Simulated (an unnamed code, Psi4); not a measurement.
How long does CCSD(T) take for C2H5In?

C2H5In (SMILES C=[CH][InH2]) has 8 atoms, and is taken here as neutral and with spin multiplicity 1. A run at the CCSD(T)/def2-TZVPP level (182 basis functions) finished in 30 s in the unnamed code, on 4 threads of an Arm Neoverse V2.

Neighbour distances: In–C 2.13 Å, C–C 1.33 Å, In–H 1.72 to 1.73 Å, C–H 1.09 Å. Single points, computed with the unnamed code. Settings: core potential. Hardware for each run: 4 threads of an Arm Neoverse V2.

Method     Basis                       Energy (hartree)  Correlation energy (hartree)  HOMO–LUMO gap (eV)  Dipole (D)  Wall time  Notes
LDA        def2-TZVPP (182 functions)  −268.23424        –                             3.72                –           0.70 s
BLYP-D4    def2-TZVPP (182 functions)  −269.24222        –                             3.82                –           1.2 s
B97M-V     def2-TZVPP (182 functions)  −269.32616        –                             4.22                –           5.5 s
r²SCAN-D4  def2-TZVPP (182 functions)  −269.33712        –                             4.35                0.70        2.9 s      also forces
HSE06-D4   def2-TZVPP (182 functions)  −269.21236        –                             5.06                –           1.7 s
LC-ωPBE    def2-TZVPP (182 functions)  −269.29365        –                             10.39               –           1.6 s
PBE0-D4    def2-TZVPP (182 functions)  −269.21924        –                             5.82                –           1.4 s
PBE-QIDH   def2-TZVPP (182 functions)  −268.99741        –                             –                   –           2.7 s      6 frozen orbitals
MP2        def2-QZVPP (346 functions)  −268.65927        −0.82970                      –                   –           9.0 s      6 frozen orbitals
RPA@PBE    def2-TZVPP (182 functions)  −268.77472        −0.99119                      –                   –           3.0 s      6 frozen orbitals
CCSD(T)    def2-TZVPP (182 functions)  −268.49475        −0.67015                      –                   –           30 s       6 frozen orbitals

On like hardware and at like settings, PBE-QIDH/def2-TZVPP took about 2.1 times as long as BLYP-D4/def2-TZVPP, RPA@PBE/def2-TZVPP about 2.4 times and CCSD(T)/def2-TZVPP about 24 times. No ratio to BLYP-D4/def2-TZVPP is drawn for r²SCAN-D4/def2-TZVPP or MP2/def2-QZVPP, since the runs differ in settings.

Neighbour distances: In–C 2.13 Å, C–C 1.33 Å, In–H 1.72 to 1.73 Å, C–H 1.09 Å. Single points, computed with Psi4 1.11. Settings: density fitting; core potential. Hardware for each run: 2 threads of an Intel Xeon Platinum 8259CL (Cascade Lake).

Method     Basis                       Energy (hartree)  Correlation energy (hartree)  HOMO–LUMO gap (eV)  Dipole (D)  Notes
PBE-D4     def2-TZVPP (182 functions)  −269.20833        –                             3.87                0.72
r²SCAN-D4  def2-TZVPP (182 functions)  −269.33737        –                             4.34                0.69
B3LYP-D4   def2-TZVPP (182 functions)  −269.40285        –                             5.36                0.67
MP2        def2-QZVPP (346 functions)  −268.65902        −0.82951                      –                   –           6 frozen orbitals; density fitting for correlation
CCSD(T)    def2-TZVPP (182 functions)  −268.49492        −0.67038                      –                   –           6 frozen orbitals; density fitting for correlation

No ratio to PBE-D4/def2-TZVPP is drawn for the higher levels, since the runs differ in settings.

The CCSD(T)/def2-TZVPP (unnamed code) run was launched with:
    dft run in.yaml --threads 4 --pin off --events-out ev --progress --plain --max-ram 10444MiB

Each time is the wall time of a single run on a host shared with other jobs, which makes it rough. The unnamed code was a development build of December 2026, and later builds may differ in speed. Unless noted, its times include a search for a lower state from other starts. The results hold for the settings shown, and need not be converged.
